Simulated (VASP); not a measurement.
# How long does r²SCAN take for Ba2CrN2?

The system is a crystal of composition Ba2CrN2. A run at the r²SCAN level (5 atoms, 8×8×8 k mesh) finished in 67 min in VASP, with 1 MPI rank on an AMD EPYC (Zen 5).

Cell: 5 atoms, space group I4/mmm, edges of 7.303 Å, angles of 146.9°, 146.9° and 47.6°, 23.19 Å³ per atom. Single points with forces, stress and populations, computed with VASP 6.6.1. Settings: spin-polarised. Hardware for each run: 1 MPI rank on an AMD EPYC (Zen 5).

| Method | Basis | k mesh | Gap (eV) | Pressure (GPa) | Largest force (eV/Å) | Net moment (μB) | Wall time | Notes |
| --- | --- | --- | --- | --- | --- | --- | --- | --- |
| PBE | PAW (Ba_sv, Cr_pv, N), 600 eV | 9×9×9 | none | −0.4 | 0.106 | 2.00 | 25 min |  |
| r²SCAN | PAW (Ba_sv, Cr_pv, N), 520 eV | 8×8×8 | none | −0.6 | 0.123 | 2.01 | 67 min | also fields on a grid |

No ratio is drawn from the two times, since the runs differ in settings. The time of r²SCAN includes a first step with PBE, which took 15 min.

Each step of the r²SCAN run was launched with `mpirun -np 1 vasp_std > vasp.out`.

Times are wall-clock times, each measured once on a shared host, where other jobs can slow it. The results hold for the settings shown, and need not be converged.
